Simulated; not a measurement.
# What r²SCAN and CCSD(T) cost for CH9NSSi2

CH9NSSi2 (SMILES C[SiH2]S[SiH2]N) has 14 atoms, and is taken here as neutral and with spin multiplicity 1. A run at the CCSD(T)/def2-SVP level (127 basis functions) finished in 20 s, on 2 threads of an AMD EPYC 7R43 (Zen 3). Every run below took under five minutes.

Neighbour distances include: Si–S 2.15 to 2.17 Å, Si–N 1.72 Å, Si–C 1.87 Å, Si–H 1.49 to 1.50 Å. Single points, run with an electronic-structure code. Each one ran with 2 threads of an AMD EPYC 7R43 (Zen 3).

| Method | Basis | Energy (hartree) | Correlation energy (hartree) | Wall time | Notes |
| --- | --- | --- | --- | --- | --- |
| MP2 | def2-TZVPP (314 functions) | −1073.95209 | −0.82226 | 13 s | 17 frozen orbitals |
| CCSD(T) | def2-SVP (127 functions) | −1073.40571 | −0.73830 | 20 s | 17 frozen orbitals |

No cost ratio is given, since the runs differ in settings.

Neighbour distances at the start include: Si–S 2.06 to 2.14 Å, Si–N 1.70 Å, Si–C 1.78 Å, Si–H 1.47 to 1.53 Å. Geometry optimisation, run with an electronic-structure code. Settings: STO-3G (46 functions). PBE0 took 96 s on 1 thread of an Intel Xeon at 2.5 GHz (Skylake/Cascade Lake). Result: energy −1062.72578 hartree, dipole 0.70 D.

Another geometry was used too. Neighbour distances include: Si–S 2.14 to 2.15 Å, Si–N 1.71 Å, Si–C 1.89 Å, Si–H 1.46 Å. Single point, computed with an electronic-structure code. Settings: def2-SVP (127 functions); no search from other starts. r²SCAN-D4 took 2.6 s on 2 threads of an AMD EPYC 7R43 (Zen 3). Result: energy −1075.01571 hartree.

The CCSD(T)/def2-SVP run was launched with `dft run input.yaml --threads 2 --pin off --max-ram 4350MiB --events-out events.jsonl --progress --plain --runs-dir runs`.

Times are wall-clock times, each measured once on a host shared with other jobs, which makes it rough. The times of the program are those of a development build of December 2026. Unless noted, its times include a search for a lower state from other starts. Results belong to these settings; their convergence is not shown here.
